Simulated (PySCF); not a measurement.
# The cost of calculations on C6H12NOP

C6H12NOP (SMILES CNP1CCC(=O)CC1) has 21 atoms, and is taken here as neutral and with spin multiplicity 1. An NMR calculation at the PBE0/pcSseg-1 level (220 basis functions) took 42 s in PySCF, on 1 thread of an Arm Neoverse V2.

Neighbour distances include: P–N 1.76 Å, C–P 1.85 to 1.86 Å, C–O 1.21 Å, C–N 1.45 Å. NMR calculations, computed with PySCF 2.14.0 (with in-house routines). Settings: pcSseg-1 (220 functions); density fitting. Each run used 1 thread of an Arm Neoverse V2.
- KT3: 56 s; mean C shielding 121.1 ppm, mean H shielding 29.22 ppm, HOMO–LUMO gap 3.56 eV
- PBE0 (continuum solvent, methanol): 42 s; mean C shielding 119.7 ppm, mean H shielding 29.06 ppm, HOMO–LUMO gap 5.52 eV

No cost ratio is given, since the runs differ in settings.

Each time is the wall time of a single run on a shared host, where other jobs can slow it. The results hold for the settings shown, and need not be converged.
